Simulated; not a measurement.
# Li3F3 at 3 levels of theory: results, times and hardware

Li3F3 has 6 atoms, and is taken here as neutral and with spin multiplicity 3, which need not be its ground state. A run at the PBE0-D4/def2-TZVP level (135 basis functions) finished in 7.5 s, on 4 threads of an Arm Neoverse V2.

Neighbour distances: Li–F 1.71 Å, Li–Li 2.85 Å. Single points, computed with an electronic-structure code. Settings: def2-TZVP (135 functions); unrestricted; no search from other starts. Each run used 4 threads of an Arm Neoverse V2.

| Method | Energy (hartree) | Wall time | Notes |
| --- | --- | --- | --- |
| PBE-D4 | −321.96984 | 3.5 s | started from an earlier run |
| r²SCAN-D4 | −322.16628 | 8.0 s | started from an earlier run |
| PBE0-D4 | −321.94102 | 7.5 s |  |

No ratio to PBE-D4 is drawn for r²SCAN-D4 or PBE0-D4, because of different settings or a start from an earlier run.

The PBE0-D4 run was launched with `dft run in.yaml --threads 4 --pin off --events-out ev --progress --plain --max-ram 3916MiB`.

Times are wall-clock times, each measured once on a host shared with other jobs, which makes it rough. The program was a development build of December 2026, and later builds may differ in speed. The results hold for the settings shown, and need not be converged.
